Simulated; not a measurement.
# The cost of calculations on C6H5OP

C6H5OP (SMILES O=Cc1cccpc1) has 13 atoms, and is taken here as neutral and with spin multiplicity 1. A run at the CCSD(T)/def2-SVP level (141 basis functions) needed 8.7 s, on 4 threads of an Intel Xeon 6975P-C (Granite Rapids). Every run below took under ten seconds.

Neighbour distances: C–P 1.75 to 1.76 Å, C–O 1.22 Å, C–C 1.40 to 1.50 Å, C–H 1.10 to 1.13 Å. Single points, run with an electronic-structure code. Each run used 4 threads of an Intel Xeon 6975P-C (Granite Rapids).
- MP2 (def2-TZVPP, 329 functions; 12 frozen orbitals): 6.6 s; energy −647.13021 hartree, correlation energy −1.31394 hartree
- CCSD(T) (def2-SVP, 141 functions; 12 frozen orbitals): 8.7 s; energy −646.52118 hartree, correlation energy −1.16474 hartree

No ratio is drawn from the two times, since the runs differ in settings.

Another geometry was used too. Neighbour distances: C–P 1.73 to 1.74 Å, C–O 1.20 Å, C–C 1.38 to 1.47 Å, C–H 1.08 to 1.11 Å. Single point, run with an electronic-structure code. Settings: def2-SVP (141 functions); no search from other starts. r²SCAN-D4 took 0.90 s on 4 threads of an Intel Xeon 6975P-C (Granite Rapids). Result: energy −647.67517 hartree.

The CCSD(T)/def2-SVP run was launched with `dft run input.yaml --threads 4 --pin off --max-ram 7830MiB --events-out events.jsonl --progress --plain --runs-dir runs`.

Times are wall-clock times, each measured once on a shared host, where other jobs can slow it. The program was a development build of December 2026, and later builds may differ in speed. Unless noted, its times include a search for a lower state from other starts. Results belong to these settings; their convergence is not shown here.
